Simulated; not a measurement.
# Li3N at 10 levels of theory: results, times and hardware

Li3N has 4 atoms, and is taken here with a charge of −1 and with spin multiplicity 2. A run at the RPA@PBE/def2-TZVPD level (88 basis functions) finished in 2.3 s, on 4 threads of an AMD EPYC 7571, building on an earlier run.

Neighbour distances: Li–N 1.76 Å, Li–Li 2.99 Å. Single points, run with an electronic-structure code. Settings: unrestricted; no search from other starts. Each one ran with 4 threads of an AMD EPYC 7571.

| Method | Basis | Energy (hartree) | Correlation energy (hartree) | Wall time | Notes |
| --- | --- | --- | --- | --- | --- |
| BLYP-D4 | def2-TZVPD (88 functions) | −77.31061 | – | 1.7 s | started from an earlier run |
| PBE-D4 | def2-TZVPD (88 functions) | −77.19021 | – | 1.9 s | started from an earlier run; also forces |
| B97M-V | def2-TZVPD (88 functions) | −77.37157 | – | 5.5 s | started from an earlier run |
| r²SCAN-D4 | def2-TZVPD (88 functions) | −77.26856 | – | 6.0 s | started from an earlier run |
| HF | 6-31G (36 functions) | −76.74274 | – | 0.45 s |  |
| B3LYP-D4 | def2-TZVPD (88 functions) | −77.33932 | – | 1.9 s | started from an earlier run |
| LC-ωPBE | def2-TZVPD (88 functions) | −77.20600 | – | 6.5 s | started from an earlier run |
| r²SCAN0-D4 | def2-TZVPD (88 functions) | −77.24522 | – | 7.5 s | started from an earlier run |
| MP2 | def2-TZVPD (88 functions) | −77.08927 | −0.29850 | 2.0 s | 1 frozen orbital; started from an earlier run |
| RPA@PBE | def2-TZVPD (88 functions) | −77.36884 | −0.65377 | 2.3 s | 1 frozen orbital; started from an earlier run |

No ratio to PBE-D4/def2-TZVPD is drawn for the higher levels, since the runs differ in settings. The highest filled level lies above zero in at least one run, where the extra charge is then held only by the finite basis. ⟨S²⟩ of the unrestricted determinant reaches 1.77, against 0.75 for a pure spin state.

The RPA@PBE/def2-TZVPD run was launched with `dft run in.yaml --threads 4 --pin off --events-out ev --progress --plain --max-ram 3916MiB`.

Times are wall-clock times, each measured once on a host shared with other jobs, which makes it rough. The program was a development build of December 2026, and later builds may differ in speed. The results hold for the settings shown, and need not be converged.
